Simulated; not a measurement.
C5H8BrCl: results and run times by method

C5H8BrCl (SMILES CC(=CCl)CCBr) has 15 atoms, and is taken here as neutral and with spin multiplicity 1. A run at the r²SCAN-D4/def2-SVP level (160 basis functions) took 2.8 s, on 4 threads of an Arm Neoverse V1. Every run below took under ten seconds.

Neighbour distances: C–Br 1.95 Å, C–Cl 1.72 Å, C–C 1.33 to 1.52 Å, C–H 1.08 to 1.09 Å. Single points, computed with an electronic-structure code. Hardware for each run: 4 threads of an Arm Neoverse V1.

Method     Basis                     Energy (hartree)  Wall time  Notes
r²SCAN-D4  def2-SVP (160 functions)  −3228.93417       2.8 s      no search from other starts
HF         STO-3G (60 functions)     −3190.91275       0.32 s

No ratio is drawn from the two times, since the runs differ in settings.

The r²SCAN-D4/def2-SVP run was launched with:
    dft run input.yaml --threads 4 --pin off --max-ram 7830MiB --events-out events.jsonl --progress --plain --runs-dir runs

Times are wall-clock times, each measured once on a shared host, where other jobs can slow it. The program was a development build of December 2026, and later builds may differ in speed. Unless noted, its times include a search for a lower state from other starts. The results hold for the settings shown, and need not be converged.
